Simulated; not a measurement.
YbTl3: results and run times by method

The system is a periodic cell of composition YbTl3. A run at the r²SCAN level (32 atoms, 2×2×2 shifted k mesh) took 15 s, on 8 threads of an Arm Neoverse V1.

Cell: 32 atoms, space group Pm-3m, edges of 9.679 Å, angles of 90°, 28.34 Å³ per atom. Single point with forces, stress and fields on a grid, run with an electronic-structure code. Settings: plane waves to 420 eV with PAW; a 2×2×2 shifted k mesh; no spin polarisation. PBE took 6.9 s on 8 threads of an Arm Neoverse V1. Result: no gap, pressure 0.1 GPa.

Another cell: 32 atoms, space group Pm-3m, edges of 9.525 Å, angles of 90°, 27.01 Å³ per atom. Single point with forces, stress and fields on a grid, computed with an electronic-structure code. Settings: plane waves to 500 eV with PAW; a 2×2×2 shifted k mesh; no spin polarisation. r²SCAN took 15 s on 8 threads of an Arm Neoverse V1. Result: no gap, pressure −0.1 GPa.

The r²SCAN run was launched with:
    dft run input.yaml --threads 8 --pin off --max-ram 14336MiB --backend cpu --events-out ev --progress --plain --runs-dir out

Times are wall-clock times, each measured once on a host shared with other jobs, which makes it rough. The times of the program are those of a development build of December 2026. The results hold for the settings shown, and need not be converged.
